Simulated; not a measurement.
# How long does LC-ωPBE take for GaAsNH5?

GaAsNH5 (SMILES N[AsH][GaH2]) has 8 atoms, and is taken here as neutral and with spin multiplicity 3, which need not be its ground state. A run at the LC-ωPBE/def2-mTZVP level (106 basis functions) finished in 8.0 s, on 4 threads of an Arm Neoverse V1. Every run below took under ten seconds.

Neighbour distances include: Ga–As 2.42 Å, As–N 1.87 Å, As–H 1.53 Å, Ga–H 1.57 to 1.58 Å. Single points, run with an electronic-structure code. Settings: unrestricted. Each one ran with 4 threads of an Arm Neoverse V1.

| Method | Basis | Energy (hartree) | Wall time | Notes |
| --- | --- | --- | --- | --- |
| SVWN5 | ANO-RCC-VTZP (186 functions) | −4255.32525 | 3.1 s | no search from other starts |
| LC-ωPBE | def2-mTZVP (106 functions) | −4217.76844 | 8.0 s | density fitting |

No ratio is drawn from the two times, since the runs differ in settings.

The LC-ωPBE/def2-mTZVP run was launched with `dft run in.yaml --threads 4 --pin off --events-out ev --progress --plain --max-ram 10444MiB`.

Each time is the wall time of a single run on a shared host, where other jobs can slow it. The times of the program are those of a development build of December 2026. Unless noted, its times include a search for a lower state from other starts. The results hold for the settings shown, and need not be converged.
